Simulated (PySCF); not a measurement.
C4H5NO2: results and run times by method

C4H5NO2 (SMILES N#CCCC(=O)O) has 12 atoms, and is taken here as neutral and with spin multiplicity 1. An NMR calculation at the PBE0/pcSseg-1 level (144 basis functions) finished in 13 s in PySCF, on 1 thread of an Arm Neoverse V1. Every run below took under a minute.

Neighbour distances include: C–O 1.20 to 1.33 Å, C–N 1.14 Å, C–C 1.44 to 1.53 Å, O–H 0.97 Å. NMR calculations with field gradients, computed with PySCF 2.14.0 (with in-house routines). Settings: density fitting. Hardware for each run: 1 thread of an Arm Neoverse V1.

Method  Basis                     Mean C shielding (ppm)  Mean H shielding (ppm)  HOMO–LUMO gap (eV)  Wall time
PBE     3-21G (73 functions)      131.4                   29.74                   5.58                8.2 s
PBE0    pcSseg-1 (144 functions)  100.1                   28.32                   8.37                13 s

No cost ratio is given, since the runs differ in settings.

Each time is the wall time of a single run on a shared host, where other jobs can slow it. The results hold for the settings shown, and need not be converged.
